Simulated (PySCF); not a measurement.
# What CAM-B3LYP and PBE0 cost for CH6BrP

CH6BrP (SMILES CBr.P) has 9 atoms, and is taken here as neutral and with spin multiplicity 1. An NMR calculation at the PBE0/pcSseg-2 level (226 basis functions) finished in 28 s in PySCF, on 1 thread of an Arm Neoverse V1.

Neighbour distances: C–Br 1.93 Å, P–H 1.43 Å, C–H 1.09 to 1.10 Å. No bond of normal length joins CH3Br and PH3, which come within 2.97 Å. TDDFT calculation with polarisability, run with PySCF 2.14.0 (with in-house routines). Settings: def2-SVPD (133 functions); density fitting. CAM-B3LYP (6 singlets and 2 triplets) took 14 s on 1 thread of an Arm Neoverse V1. Result: lowest singlet excitation 6.21 eV, HOMO–LUMO gap 9.77 eV.

The geometry is the same as above. NMR calculation with field gradients, run with PySCF 2.14.0 (with in-house routines). Settings: pcSseg-2 (226 functions); density fitting. PBE0 took 28 s on 1 thread of an Arm Neoverse V1. Result: mean C shielding 160.0 ppm, mean H shielding 28.67 ppm, HOMO–LUMO gap 7.70 eV.

Each time is the wall time of a single run on a shared host, where other jobs can slow it. Results belong to these settings; their convergence is not shown here.
